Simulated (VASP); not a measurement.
# Cr2O3 at 2 levels of theory: results, times and hardware

The system is a crystal of composition Cr2O3. A run at the r²SCAN level (10 atoms, 6×6×6 k mesh) needed 34 min in VASP, with 1 MPI rank on an AMD EPYC (Zen 4).

Cell: 10 atoms, space group R-3, edges of 5.528 Å, angles of 54.4°, 10.40 Å³ per atom. Single points with forces, stress, populations and fields on a grid, run with VASP 6.6.1. Settings: plane waves to 520 eV with PAW (Cr_pv, O); a 6×6×6 k mesh; spin-polarised.

| Method | Gap (eV) | Pressure (GPa) | Largest force (eV/Å) | Net moment (μB) | Wall time | Hardware |
| --- | --- | --- | --- | --- | --- | --- |
| LDA | 0.69 | −15.4 | 1.135 | 0.01 | 11 min | 1 MPI rank, AMD EPYC (Zen 5) |
| r²SCAN | 1.20 | 0.3 | 0.013 | 12.00 | 34 min | 1 MPI rank, AMD EPYC (Zen 4) |

No ratio is drawn from the two times, since the runs differ in hardware and settings. The gap is 0.51 eV wider with r²SCAN than with LDA. The time of r²SCAN includes a first step with PBE, which took 7.8 min.

Each step of the r²SCAN run was launched with `mpirun -np 1 vasp_std > vasp.out`.

Each time is the wall time of a single run on a shared host, where other jobs can slow it. Gaps are read on the k mesh, which can miss the band edges. The results hold for the settings shown, and need not be converged.
